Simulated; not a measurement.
# What PBE and r²SCAN cost for WSn2

The system is a crystal of composition WSn2. A relaxation of cell and atoms at the r²SCAN level (3 atoms, 8×8×8 k mesh) needed 62 s, on 1 thread of an Intel Xeon at 2.7 GHz. Every run below took under five minutes.

Starting cell: 3 atoms, space group I4/mmm, edges of 4.950 Å, angles of 138.3°, 138.3° and 60.4°, 17.68 Å³ per atom. Relaxation of cell and atoms, computed with an electronic-structure code. Settings: plane waves to 500 eV with PAW; an 8×8×8 k mesh; no spin polarisation. r²SCAN took 62 s on 1 thread of an Intel Xeon at 2.7 GHz. Result: relaxed volume 19.42 Å³/atom, no gap.

Starting cell: 3 atoms, space group I4/mmm, edges of 3.591, 3.591 and 5.107 Å, angles of 69.4°, 69.4° and 90°, 19.05 Å³ per atom. Relaxation of cell and atoms, run with an electronic-structure code. Settings: plane waves to 420 eV with PAW; a 5×5×5 k mesh; no spin polarisation. PBE took 13 s on 1 thread of an Arm Neoverse V1. Result: relaxed volume 19.91 Å³/atom, no gap.

The r²SCAN run was launched with `dft run input.yaml --threads 1 --pin off --max-ram 2560MiB --backend cpu --events-out ev --progress --plain --runs-dir out`.

Each time is the wall time of a single run on a host shared with other jobs, which makes it rough. The times of the program are those of a development build of December 2026. Results belong to these settings; their convergence is not shown here.
